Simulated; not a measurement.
SiNH7ClF at 12 levels of theory: results, times and hardware

SiNH7ClF has 11 atoms, and is taken here as neutral and with spin multiplicity 1. A run at the CCSD(T)/def2-TZVPP level (244 basis functions) needed 88 s, on 4 threads of an Arm Neoverse V2. Every run below took under five minutes.

Neighbour distances include: Si–Cl 2.25 Å, Si–N 1.93 Å, Si–H 1.48 to 1.58 Å, F–H 0.96 Å. No bond of normal length joins SiNH6Cl and HF, which come within 1.38 Å. The geometry need not be a minimum. Single points, computed with an electronic-structure code. Hardware for each run: 4 threads of an Arm Neoverse V2.

Method     Basis                       Energy (hartree)  Correlation energy (hartree)  HOMO–LUMO gap (eV)  Wall time  Notes
BLYP-D4    def2-TZVPP (244 functions)  −908.59386        –                             –                   1.4 s
PBE-D4     def2-TZVPP (244 functions)  −908.12300        –                             –                   1.4 s
B97M-V     def2-TZVPP (244 functions)  −908.38573        –                             –                   6.0 s
r²SCAN-D4  def2-TZVPP (244 functions)  −908.49706        –                             –                   2.9 s
HF         STO-3G (35 functions)       −895.95902        –                             –                   0.10 s
B3LYP-D4   def2-TZVPP (244 functions)  −908.68342        –                             –                   1.8 s
PBE0-D4    def2-TZVPP (244 functions)  −908.19538        –                             7.23                2.0 s
ωB97M-V    def2-TZVPP (244 functions)  −908.51430        –                             –                   6.0 s
B2PLYP     def2-TZVPP (244 functions)  −908.27117        –                             –                   3.6 s      12 frozen orbitals
MP2        def2-QZVPP (464 functions)  −907.45977        −0.92338                      –                   14 s       12 frozen orbitals
RPA@PBE    def2-TZVPP (244 functions)  −907.85003        −1.39858                      –                   3.4 s      12 frozen orbitals
CCSD(T)    def2-TZVPP (244 functions)  −907.43462        −0.92775                      –                   88 s       12 frozen orbitals

On like hardware and at like settings, B2PLYP/def2-TZVPP took about 2.5 times as long as PBE-D4/def2-TZVPP, RPA@PBE/def2-TZVPP about 2.4 times and CCSD(T)/def2-TZVPP about 63 times. No ratio to PBE-D4/def2-TZVPP is drawn for MP2/def2-QZVPP, since the runs differ in settings.

The CCSD(T)/def2-TZVPP run was launched with:
    dft run in.yaml --threads 4 --pin off --events-out ev --progress --plain --max-ram 9574MiB

Times are wall-clock times, each measured once on a host shared with other jobs, which makes it rough. The program was a development build of December 2026, and later builds may differ in speed. Unless noted, its times include a search for a lower state from other starts. Results belong to these settings; their convergence is not shown here.
